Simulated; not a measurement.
# The cost of calculations on C4H7NO

C4H7NO (SMILES C=CCNC=O) has 13 atoms, and is taken here as neutral and with spin multiplicity 1. A run at the CCSD(T)/def2-SVP level (119 basis functions) needed 25 s, on 2 threads of an Intel Xeon at 2.7 GHz.

Neighbour distances include: C–O 1.21 Å, C–N 1.36 to 1.45 Å, C–C 1.33 to 1.51 Å, N–H 1.01 Å. Single points, computed with an electronic-structure code. Each one ran with 2 threads of an Intel Xeon at 2.7 GHz.

| Method | Basis | Energy (hartree) | Correlation energy (hartree) | Wall time | Notes |
| --- | --- | --- | --- | --- | --- |
| MP2 | def2-TZVPP (284 functions) | −286.04536 | −1.08974 | 17 s | 6 frozen orbitals |
| CCSD(T) | def2-SVP (119 functions) | −285.59506 | −0.96490 | 25 s | 6 frozen orbitals |

No cost ratio is given, since the runs differ in settings.

Another geometry was used too. Neighbour distances include: C–O 1.20 Å, C–N 1.34 to 1.44 Å, C–C 1.32 to 1.50 Å, N–H 1.01 Å. Single point, run with an electronic-structure code. Settings: def2-SVP (119 functions); no search from other starts. r²SCAN-D4 took 2.4 s on 2 threads of an Intel Xeon at 2.7 GHz. Result: energy −286.21968 hartree.

The CCSD(T)/def2-SVP run was launched with `dft run input.yaml --threads 2 --pin off --max-ram 4350MiB --events-out events.jsonl --progress --plain --runs-dir runs`.

Times are wall-clock times, each measured once on a host shared with other jobs, which makes it rough. The times of the program are those of a development build of December 2026. Unless noted, its times include a search for a lower state from other starts. The results hold for the settings shown, and need not be converged.
